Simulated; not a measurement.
# What PBE and B3LYP cost for CH4BF2N

CH4BF2N has 9 atoms, and is taken here with a charge of +1 and with spin multiplicity 2. A run at the B3LYP-D4/def2-mTZVP level (107 basis functions) finished in 19 s, on 2 threads of an Arm Neoverse V1. Every run below took under a minute.

Neighbour distances include: C–F 1.37 Å, B–N 1.38 Å, B–C 1.60 Å, N–H 1.01 Å. Single point, run with an electronic-structure code. Settings: def2-mTZVP (107 functions); unrestricted. B3LYP-D4 took 19 s on 2 threads of an Arm Neoverse V1. Result: energy −319.56603 hartree.

Another geometry was used too. Neighbour distances include: C–F 1.39 to 1.56 Å, B–N 1.20 Å, B–C 1.60 Å, N–H 1.04 to 1.09 Å. The geometry need not be a minimum. Single point with forces, computed with an electronic-structure code. Settings: def2-mTZVP (107 functions); unrestricted. PBE took 11 s on 2 threads of an Arm Neoverse V1. Result: energy −319.08105 hartree.

The B3LYP-D4 run was launched with `dft run in.yaml --threads 2 --pin off --events-out ev --progress --plain --max-ram 4352MiB`.

Times are wall-clock times, each measured once on a shared host, where other jobs can slow it. The program was a development build of December 2026, and later builds may differ in speed. Unless noted, its times include a search for a lower state from other starts. Results belong to these settings; their convergence is not shown here.
